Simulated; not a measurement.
# Zn33Se32 at 2 levels of theory: results, times and hardware

The system is a supercell of composition Zn33Se32 with a charge of −1 per cell. A run at the HSE06 level (65 atoms, 1×1×1 shifted k mesh) needed 2.6 min, on one NVIDIA GB300 GPU and 8 threads of an Arm Neoverse V2. Every run below took under five minutes.

Cell: 65 atoms, edges of 11.267 Å, angles of 90°, 22.00 Å³ per atom. Single point with forces, populations and analysis of states, computed with an electronic-structure code. Settings: plane waves to 420 eV with PAW; a 1×1×1 shifted k mesh; spin-polarised; symmetry off. HSE06 took 2.6 min on one NVIDIA GB300 GPU and 8 threads of an Arm Neoverse V2. Result: largest force 0.191 eV/Å.

At one k point in this cell, the results of HSE06 may be off.

Starting cell: 65 atoms, edges of 11.267 Å, angles of 90°, 22.00 Å³ per atom. Its atoms' positions may differ from those above. Relaxation of the atoms, run with an electronic-structure code. Further output: populations. Settings: plane waves to 420 eV with PAW; a 1×1×1 shifted k mesh; spin-polarised; symmetry off. PBEsol took 30 s on one NVIDIA GB300 GPU and 8 threads of an Arm Neoverse V2. Result: gap 0.27 eV, net moment 1.00 μB.

The HSE06 run was launched with `dft run in.yaml --threads 8 --pin off --max-ram 118750MiB --runs-dir r --events-out ev --progress --plain --backend cuda --devices 0,`.

Times are wall-clock times, each measured once on a host shared with other jobs, which makes it rough. Other jobs may have used the GPU too. The times of the program are those of a development build of December 2026. With spin, its times can include a search for a lower state. Gaps lie between the cell's highest filled and lowest empty level on the k mesh. The results hold for the settings shown, and need not be converged.
